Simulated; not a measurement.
The cost of calculations on B2Si2H8

B2Si2H8 (SMILES B[SiH2][BH2-][SiH2+]) has 12 atoms, and is taken here as neutral and with spin multiplicity 1. A run at the r²SCAN-D4/def2-SVP level (104 basis functions) took 1.0 s, on 2 threads of an Intel Xeon 6975P-C (Granite Rapids). Every run below took under ten seconds.

Neighbour distances: B–Si 1.91 to 2.07 Å, Si–H 1.48 to 1.49 Å, B–H 1.17 to 1.20 Å. Single points, computed with an electronic-structure code. Hardware for each run: 2 threads of an Intel Xeon 6975P-C (Granite Rapids).

Method     Basis                     Energy (hartree)  HOMO–LUMO gap (eV)  Wall time  Notes
r²SCAN-D4  def2-SVP (104 functions)  −633.06836        2.87                1.0 s      no search from other starts
HF         STO-3G (36 functions)     −624.51214        –                   0.12 s

No ratio is drawn from the two times, since the runs differ in settings.

The r²SCAN-D4/def2-SVP run was launched with:
    dft run input.yaml --threads 2 --pin off --max-ram 4350MiB --events-out events.jsonl --progress --plain --runs-dir runs

Times are wall-clock times, each measured once on a shared host, where other jobs can slow it. The program was a development build of December 2026, and later builds may differ in speed. Unless noted, its times include a search for a lower state from other starts. Results belong to these settings; their convergence is not shown here.
